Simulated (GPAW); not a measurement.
# Timings for Cd4Se4: PBE and r²SCAN

The system is a slab of composition Cd4Se4. A run at the r²SCAN level (8 atoms, 7×7×1 k mesh) finished in 7.5 min in GPAW, on 1 thread of an Intel Xeon Platinum 8559C (Emerald Rapids).

Cell: 8 atoms, edges of 4.342, 4.342 and 26.522 Å, angles of 90°, 90° and 120°. Single points with forces, run with GPAW 26.7.0. Settings: plane waves to 450 eV with PAW; a 7×7×1 k mesh; no spin polarisation. Each run used 1 thread of an Intel Xeon Platinum 8559C (Emerald Rapids).
- PBE: 2.1 min; no gap, largest force 0.819 eV/Å
- r²SCAN: 7.5 min; no gap, largest force 0.830 eV/Å

With matching settings and hardware, r²SCAN took about 3.6 times as long as PBE. The forces show that the atoms are well away from equilibrium.

The r²SCAN run was launched with `OMP_NUM_THREADS=1 python run.py`.

Each time is the wall time of a single run on a shared host, where other jobs can slow it. Results belong to these settings; their convergence is not shown here.
